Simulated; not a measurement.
# What HF and r²SCAN cost for CH3AlBrFSi

CH3AlBrFSi has 8 atoms, and is taken here as neutral and with spin multiplicity 1. A run at the r²SCAN-D4/def2-SVP level (111 basis functions) needed 1.3 s, on 2 threads of an Intel Xeon 6975P-C (Granite Rapids). Every run below took under ten seconds.

Neighbour distances include: Al–Br 2.26 Å, Al–Si 2.44 Å, Al–F 1.65 Å, Si–C 1.90 Å. Single points, computed with an electronic-structure code. Each one ran with 2 threads of an Intel Xeon 6975P-C (Granite Rapids).

| Method | Basis | Energy (hartree) | HOMO–LUMO gap (eV) | Wall time | Notes |
| --- | --- | --- | --- | --- | --- |
| r²SCAN-D4 | def2-SVP (111 functions) | −3245.20662 | 2.28 | 1.3 s | no search from other starts |
| HF | STO-3G (49 functions) | −3206.51608 | – | 0.20 s |  |

No ratio is drawn from the two times, since the runs differ in settings.

The r²SCAN-D4/def2-SVP run was launched with `dft run input.yaml --threads 2 --pin off --max-ram 4350MiB --events-out events.jsonl --progress --plain --runs-dir runs`.

Each time is the wall time of a single run on a shared host, where other jobs can slow it. The times of the program are those of a development build of December 2026. Unless noted, its times include a search for a lower state from other starts. The results hold for the settings shown, and need not be converged.
